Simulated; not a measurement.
# GaSiH4O4Cl3: results and run times by method

GaSiH4O4Cl3 has 13 atoms, and is taken here as neutral and with spin multiplicity 1. A run at the CCSD(T)/def2-TZVPP level took 18 s, on one NVIDIA H100 GPU and 2 threads of an AMD EPYC 7R13 (Zen 3). Every run below took under a minute.

Neighbour distances: Ga–Cl 2.15 to 2.17 Å, Ga–O 2.00 Å, Si–O 1.62 to 1.73 Å, O–H 0.96 to 0.97 Å. Single points, run with an electronic-structure code. Settings: def2-TZVPP.

| Method | Energy (hartree) | Dipole (D) | Wall time | Hardware | Notes |
| --- | --- | --- | --- | --- | --- |
| LDA | −3888.09706 | 3.78 | 1.9 s | 8 threads, Intel Xeon 6975P-C (Granite Rapids) | also forces |
| PBE-D4 | −3897.56123 | 3.85 | 2.5 s | 8 threads, Intel Xeon 6975P-C (Granite Rapids) | also forces |
| B97M-V | −3897.98452 | 3.94 | 7.1 s | 8 threads, Intel Xeon 6975P-C (Granite Rapids) | also forces |
| r²SCAN-D4 | −3898.61725 | 3.97 | 4.4 s | 8 threads, Intel Xeon 6975P-C (Granite Rapids) | also forces |
| B3LYP-D4 | −3899.00938 | 3.89 | 6.6 s | 8 threads, Intel Xeon 6975P-C (Granite Rapids) | also forces |
| PBE0-D4 | −3897.74156 | 3.94 | 6.7 s | 8 threads, Intel Xeon 6975P-C (Granite Rapids) | also forces |
| ωB97M-V | −3898.61450 | 3.94 | 12 s | 8 threads, Intel Xeon 6975P-C (Granite Rapids) | also forces |
| B2PLYP | −3897.81845 | – | 7.2 s | 8 threads, Intel Xeon 6975P-C (Granite Rapids) |  |
| MP2 | −3894.96469 | – | 7.1 s | 8 threads, Intel Xeon 6975P-C (Granite Rapids) |  |
| CCSD(T) | −3894.93661 | – | 18 s | 1 × NVIDIA H100 + 2 threads, AMD EPYC 7R13 (Zen 3) |  |

On like hardware and at like settings, r²SCAN-D4 took about 1.7 times as long as PBE-D4, and ωB97M-V about 4.7 times. No ratio to PBE-D4 is drawn for B2PLYP, MP2 or CCSD(T), since the runs differ in hardware or settings.

The MP2 run was launched with `dft run input.yaml --threads 8 --pin off --max-ram 18432MiB --backend cpu --events-out ev --progress --plain --runs-dir out`.

Times are wall-clock times, each measured once on a host shared with other jobs, which makes it rough. Other jobs may have used the GPU too. The times of the program are those of a development build of December 2026. Unless noted, its times include a search for a lower state from other starts. Results belong to these settings; their convergence is not shown here.
